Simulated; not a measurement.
CH2F2Ge at 2 levels of theory: results, times and hardware

CH2F2Ge has 6 atoms, and is taken here with a charge of +1 and with spin multiplicity 2. A run at the r²SCAN-D4/def2-SVP level (84 basis functions) took 8.7 s, on 1 thread of an Arm Neoverse N1. Every run below took under ten seconds.

Neighbour distances: Ge–C 1.98 Å, C–F 1.32 Å, F–H 0.95 Å, C–H 1.09 Å. No bond of normal length joins CHFGe and HF, which come within 2.30 Å. Single points, computed with an electronic-structure code. Settings: unrestricted. Hardware for each run: 1 thread of an Arm Neoverse N1.

Method     Basis                    Energy (hartree)  Wall time  Notes
r²SCAN-D4  def2-SVP (84 functions)  −2315.06755       8.7 s      no search from other starts
HF         STO-3G (35 functions)    −2286.09958       1.4 s

No ratio is drawn from the two times, since the runs differ in settings.

The r²SCAN-D4/def2-SVP run was launched with:
    dft run input.yaml --threads 1 --pin off --max-ram 2610MiB --events-out events.jsonl --progress --plain --runs-dir runs

Times are wall-clock times, each measured once on a shared host, where other jobs can slow it. The times of the program are those of a development build of December 2026. Unless noted, its times include a search for a lower state from other starts. Results belong to these settings; their convergence is not shown here.
